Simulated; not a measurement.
# How long does r²SCAN take for TiGe2O6?

The system is a crystal of composition TiGe2O6. A run at the r²SCAN level (18 atoms, 4×4×5 k mesh) finished in 1.9 min, on 1 thread of an AMD EPYC 7R43 (Zen 3). Every run below took under five minutes.

Cell: 18 atoms, space group C2/c, edges of 6.766, 6.766 and 5.592 Å, angles of 103.6°, 103.6° and 84°, 13.42 Å³ per atom. Single points with forces, stress, populations and field gradients, computed with an electronic-structure code. Settings: a 4×4×5 k mesh; no spin polarisation. Hardware for each run: 1 thread of an AMD EPYC 7R43 (Zen 3).

| Method | Basis | Gap (eV) | Pressure (GPa) | Largest force (eV/Å) | Wall time |
| --- | --- | --- | --- | --- | --- |
| PBE | PAW, 420 eV | 3.18 | 0.0 | 0.284 | 54 s |
| r²SCAN | PAW, 500 eV | 3.59 | −6.0 | 0.476 | 1.9 min |

No cost ratio is given, since the runs differ in settings.

The r²SCAN run was launched with `dft run input.yaml --threads 1 --pin off --max-ram 2560MiB --backend cpu --events-out ev --progress --plain --runs-dir out`.

Times are wall-clock times, each measured once on a shared host, where other jobs can slow it. The times of the program are those of a development build of December 2026. Gaps are read on the k mesh, which can miss the band edges. Results belong to these settings; their convergence is not shown here.
